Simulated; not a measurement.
# Pt5Al3: results and run times by method

The system is a crystal of composition Pt5Al3. A relaxation of cell and atoms at the r²SCAN level (16 atoms, 8×4×10 k mesh) took 4.3 min, on 8 threads of an Intel Xeon at 2.7 GHz.

Starting cell: 16 atoms, space group Pbam, edges of 5.469, 10.876 and 4.001 Å, angles of 90°, 14.87 Å³ per atom. Relaxations of cell and atoms, run with an electronic-structure code. Settings: an 8×4×10 k mesh; no spin polarisation. Hardware for each run: 8 threads of an Intel Xeon at 2.7 GHz.

| Method | Basis | Relaxed volume (Å³/atom) | Gap (eV) | Wall time |
| --- | --- | --- | --- | --- |
| PBE-D3(BJ) | PAW, 420 eV | 14.38 | none | 3.0 min |
| PBEsol | PAW, 420 eV | 14.39 | none | 2.7 min |
| r²SCAN | PAW, 500 eV | 14.53 | none | 4.3 min |

No ratio to PBE-D3(BJ) is drawn for r²SCAN, since the runs differ in settings.

The r²SCAN run was launched with `dft run input.yaml --threads 8 --pin off --max-ram 22528MiB --backend cpu --events-out ev --progress --plain --runs-dir out`.

Times are wall-clock times, each measured once on a host shared with other jobs, which makes it rough. The program was a development build of December 2026, and later builds may differ in speed. Results belong to these settings; their convergence is not shown here.
